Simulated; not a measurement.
# How long does r²SCAN take for CH7BOSn?

CH7BOSn (SMILES [BH3-][Sn+]([CH3])[OH]) has 11 atoms, and is taken here as neutral and with spin multiplicity 1. A run at the r²SCAN-D4/def2-SVP level (103 basis functions) needed 3.3 s, on 2 threads of an Intel Xeon at 2.5 GHz (Skylake/Cascade Lake). Every run below took under ten seconds.

Neighbour distances include: Sn–O 2.04 Å, Sn–C 2.32 Å, B–Sn 2.57 Å, O–H 0.95 Å. Single points, run with an electronic-structure code. Hardware for each run: 2 threads of an Intel Xeon at 2.5 GHz (Skylake/Cascade Lake).

| Method | Basis | Energy (hartree) | Wall time | Notes |
| --- | --- | --- | --- | --- |
| r²SCAN-D4 | def2-SVP (103 functions) | −356.54125 | 3.3 s | no search from other starts; core potential |
| HF | STO-3G (49 functions) | −6102.93603 | 1.7 s |  |

No cost ratio is given, since the runs differ in settings.

The r²SCAN-D4/def2-SVP run was launched with `dft run input.yaml --threads 2 --pin off --max-ram 4350MiB --events-out events.jsonl --progress --plain --runs-dir runs`.

Times are wall-clock times, each measured once on a host shared with other jobs, which makes it rough. The times of the program are those of a development build of December 2026. Unless noted, its times include a search for a lower state from other starts. Results belong to these settings; their convergence is not shown here.
